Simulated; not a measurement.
How long does CCSD(T) take for C2H5AlGe?

C2H5AlGe (SMILES [CH]1=[CH][GeH2][AlH]1) has 9 atoms, and is taken here as neutral and with spin multiplicity 1. A run at the CCSD(T)/def2-TZVPP level (222 basis functions) took 1.9 min, on 2 threads of an Arm Neoverse V2. Every run below took under five minutes.

Neighbour distances include: Al–Ge 2.45 Å, Ge–C 1.99 Å, Al–C 1.94 Å, C–C 1.35 Å. Single points, computed with an electronic-structure code. Each one ran with 2 threads of an Arm Neoverse V2.

Method      Basis                       Energy (hartree)  Correlation energy (hartree)  HOMO–LUMO gap (eV)  Dipole (D)  Wall time  Notes
LDA         def2-TZVPP (222 functions)  −2393.67642       –                             3.28                –           1.6 s
BLYP-D4     def2-TZVPP (222 functions)  −2398.66953       –                             3.40                –           2.9 s
B97M-V      def2-TZVPP (222 functions)  −2398.19706       –                             3.83                –           14 s
r²SCAN-D4   def2-TZVPP (222 functions)  −2398.55129       –                             3.86                0.77        7.0 s      also forces
HSE06-D4    def2-TZVPP (222 functions)  −2398.15650       –                             4.46                –           4.6 s
PBE0-D4     def2-TZVPP (222 functions)  −2398.16722       –                             5.22                –           4.0 s
r²SCANh-D4  def2-TZVPP (222 functions)  −2398.53809       –                             4.52                –           7.5 s
B2PLYP      def2-TZVPP (222 functions)  −2398.07581       –                             –                   –           7.5 s      16 frozen orbitals
MP2         def2-QZVPP (423 functions)  −2396.90432       −0.93628                      –                   –           27 s       16 frozen orbitals
RPA@PBE     def2-TZVPP (222 functions)  −2396.93722       −1.08209                      –                   –           6.5 s      16 frozen orbitals
CCSD(T)     def2-TZVPP (222 functions)  −2396.62613       −0.70995                      –                   –           1.9 min    16 frozen orbitals

On like hardware and at like settings, B2PLYP/def2-TZVPP took about 4.6 times as long as LDA/def2-TZVPP, RPA@PBE/def2-TZVPP about 3.9 times and CCSD(T)/def2-TZVPP about 70 times. No ratio to LDA/def2-TZVPP is drawn for r²SCAN-D4/def2-TZVPP or MP2/def2-QZVPP, since the runs differ in settings.

The CCSD(T)/def2-TZVPP run was launched with:
    dft run in.yaml --threads 2 --pin off --events-out ev --progress --plain --max-ram 4352MiB

Times are wall-clock times, each measured once on a host shared with other jobs, which makes it rough. The times of the program are those of a development build of December 2026. Unless noted, its times include a search for a lower state from other starts. The results hold for the settings shown, and need not be converged.
